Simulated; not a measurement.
# CH3FSeSn: results and run times by method

CH3FSeSn (SMILES C[Se]#[Sn][F]) has 7 atoms, and is taken here as neutral and with spin multiplicity 3, which need not be its ground state. A run at the PBE0/def2-TZVPD level (217 basis functions) needed 28 s, on 2 threads of an Arm Neoverse V2. Every run below took under a minute.

Neighbour distances: Sn–Se 2.58 Å, Sn–F 1.97 Å, C–Se 1.98 Å, C–H 1.10 Å. Single point, computed with an electronic-structure code. Settings: def2-TZVPD (217 functions); unrestricted; core potential. PBE0 took 28 s on 2 threads of an Arm Neoverse V2. Result: energy −2755.23730 hartree.

Another geometry was used too. Neighbour distances: Sn–Se 2.57 Å, Sn–F 2.04 Å, C–Se 2.00 Å, C–H 1.08 to 1.09 Å. Single point, run with an electronic-structure code. Settings: def2-SVP (101 functions); unrestricted; no search from other starts; core potential. r²SCAN-D4 took 4.2 s on 2 threads of an Arm Neoverse V2. Result: energy −2755.18815 hartree.

The PBE0/def2-TZVPD run was launched with `dft run input.yaml --threads 2 --pin off --max-ram 4350MiB --events-out events.jsonl --progress --plain --runs-dir runs`.

Each time is the wall time of a single run on a host shared with other jobs, which makes it rough. The program was a development build of December 2026, and later builds may differ in speed. Unless noted, its times include a search for a lower state from other starts. The results hold for the settings shown, and need not be converged.
